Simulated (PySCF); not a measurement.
# C6H9O2: results and run times by method

C6H9O2 (SMILES C=CC(C)C=C([O-])O) has 17 atoms, and is taken here with a charge of −1 and with spin multiplicity 1. A run at the ωB97X-D3(BJ)/ma-def2-TZVP level (334 basis functions) finished in 47 s in PySCF, on 1 thread of an Intel Xeon Platinum 8259CL (Cascade Lake). Every run below took under a minute.

Neighbour distances: C–O 1.25 to 1.40 Å, C–C 1.34 to 1.53 Å, O–H 0.96 Å, C–H 1.09 to 1.10 Å. Single points, run with PySCF 2.14.0 (with in-house routines). Settings: ma-def2-TZVP (334 functions); density fitting. Hardware for each run: 1 thread of an Intel Xeon Platinum 8259CL (Cascade Lake).
- HF: 14 s; energy −382.29626 hartree, HOMO–LUMO gap 6.18 eV
- ωB97X-D3(BJ) (continuum solvent, N,N-dimethylformamide): 47 s; energy −384.90220 hartree, HOMO–LUMO gap 7.94 eV

No cost ratio is given, since the runs differ in settings.

Each time is the wall time of a single run on a host shared with other jobs, which makes it rough. The results hold for the settings shown, and need not be converged.
